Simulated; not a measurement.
What PBE and RPA@PBE cost for Hf2Si

Hf2Si has 3 atoms, and is taken here as neutral and with spin multiplicity 1. A run at the RPA@PBE/def2-TZVP level (117 basis functions) needed 8.0 s, on 2 threads of an Arm Neoverse V2, building on an earlier run. Every run below took under a minute.

Neighbour distances: Hf–Hf 2.58 Å, Hf–Si 2.48 Å. Single points, computed with an electronic-structure code. Settings: def2-TZVP (117 functions); no search from other starts; core potential; started from an earlier run. Each one ran with 2 threads of an Arm Neoverse V2.

Method      Energy (hartree)  Correlation energy (hartree)  HOMO–LUMO gap (eV)  Dipole (D)  Wall time  Notes
LDA         −383.98707        –                             –                   –           1.1 s
PBE-D4      −385.25549        –                             0.08                3.96        2.7 s      also forces
r²SCAN-D4   −385.34319        –                             0.43                –           6.0 s
HSE06-D4    −385.17908        –                             0.92                –           3.6 s
r²SCAN0-D4  −385.23763        –                             1.87                –           14 s
ωB97M-V     −385.12010        –                             5.00                –           35 s
MP2         −384.36688        −0.74904                      –                   –           2.6 s      5 frozen orbitals
RPA@PBE     −384.61829        −1.04909                      –                   –           8.0 s      5 frozen orbitals

No ratio to PBE-D4 is drawn for the higher levels, since the runs differ in settings.

The RPA@PBE run was launched with:
    dft run in.yaml --threads 2 --pin off --events-out ev --progress --plain --max-ram 4352MiB

Each time is the wall time of a single run on a host shared with other jobs, which makes it rough. The program was a development build of December 2026, and later builds may differ in speed. The results hold for the settings shown, and need not be converged.
